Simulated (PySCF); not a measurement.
# Timings for N2H6ClF: CAM-B3LYP and PBE0

N2H6ClF has 10 atoms, and is taken here as neutral and with spin multiplicity 1. An NMR calculation at the PBE0/pcSseg-2 level (235 basis functions) finished in 39 s in PySCF, on 1 thread of an Arm Neoverse N1. Every run below took under a minute.

Neighbour distances: Cl–F 1.78 Å, N–Cl 2.13 Å, N–H 1.02 to 1.03 Å. No bond of normal length joins NH3ClF and NH3, which come within 1.94 Å. TDDFT calculation with polarisability, computed with PySCF 2.14.0 (with in-house routines). Settings: def2-SVPD (138 functions); density fitting. CAM-B3LYP (6 singlets and 2 triplets) took 21 s on 1 thread of an Arm Neoverse N1. Result: lowest singlet excitation 4.94 eV, HOMO–LUMO gap 9.58 eV.

The geometry is the same as above. NMR calculation with field gradients, computed with PySCF 2.14.0 (with in-house routines). Settings: pcSseg-2 (235 functions); density fitting. PBE0 took 39 s on 1 thread of an Arm Neoverse N1. Result: mean H shielding 29.20 ppm, HOMO–LUMO gap 7.07 eV.

Times are wall-clock times, each measured once on a host shared with other jobs, which makes it rough. Results belong to these settings; their convergence is not shown here.
